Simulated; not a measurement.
# ZrSi7: results and run times by method

The system is a crystal of composition ZrSi7. A run at the r²SCAN level (8 atoms, 6×6×6 k mesh) finished in 11 s, on 1 thread of an AMD EPYC 9R45 (Zen 5). Every run below took under a minute.

Cell: 8 atoms, space group R3m, edges of 5.110 Å, angles of 97.5°, 16.21 Å³ per atom. Single points with forces and stress, run with an electronic-structure code. Settings: a 6×6×6 k mesh; no spin polarisation. Each one ran with 1 thread of an AMD EPYC 9R45 (Zen 5).

| Method | Basis | Gap (eV) | Pressure (GPa) | Largest force (eV/Å) | Wall time |
| --- | --- | --- | --- | --- | --- |
| PBE | PAW, 420 eV | none | 0.0 | 0.036 | 4.6 s |
| r²SCAN | PAW, 500 eV | none | −1.5 | 0.087 | 11 s |

No ratio is drawn from the two times, since the runs differ in settings.

The r²SCAN run was launched with `dft run input.yaml --threads 1 --pin off --max-ram 2560MiB --backend cpu --events-out ev --progress --plain --runs-dir out`.

Times are wall-clock times, each measured once on a shared host, where other jobs can slow it. The program was a development build of December 2026, and later builds may differ in speed. Results belong to these settings; their convergence is not shown here.
